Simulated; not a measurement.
# The cost of calculations on CH7OSbSi

CH7OSbSi (SMILES [SiH3]C[O][SbH2]) has 11 atoms, and is taken here as neutral and with spin multiplicity 3, which need not be its ground state. A run at the CCSD(T)/def2-SVP level (107 basis functions) finished in 7.4 min, on 1 thread of an Arm Neoverse V2. Every run below took under ten minutes.

Neighbour distances include: Sb–O 1.98 Å, Si–C 1.89 Å, C–O 1.42 Å, Sb–H 1.71 to 1.72 Å. Single points, computed with an electronic-structure code. Settings: def2-SVP (107 functions); unrestricted; core potential. Hardware for each run: 1 thread of an Arm Neoverse V2.

| Method | Energy (hartree) | Correlation energy (hartree) | Wall time | Notes |
| --- | --- | --- | --- | --- |
| PBE | −646.61469 | – | 32 s |  |
| SVWN5 | −644.44567 | – | 17 s |  |
| r²SCAN | −646.91340 | – | 61 s |  |
| HF | −644.61710 | – | 26 s |  |
| B3LYP | −647.01294 | – | 38 s |  |
| BHLYP | −646.76402 | – | 47 s |  |
| PBE0 | −646.65818 | – | 38 s |  |
| MP2 | −645.16339 | −0.54630 | 22 s | 11 frozen orbitals |
| CCSD(T) | −645.23929 | −0.62219 | 7.4 min | 11 frozen orbitals |

No ratio to PBE is drawn for the higher levels, because of different settings or searches for a lower state. MP2 gives 88 % of the correlation energy of CCSD(T).

The CCSD(T) run was launched with `dft run molecule.yaml --threads 1 --pin off --max-ram 2610MiB --events-out events.jsonl --progress --plain --runs-dir runs`.

Times are wall-clock times, each measured once on a host shared with other jobs, which makes it rough. The program was a development build of December 2026, and later builds may differ in speed. Unless noted, its times include a search for a lower state from other starts. Results belong to these settings; their convergence is not shown here.
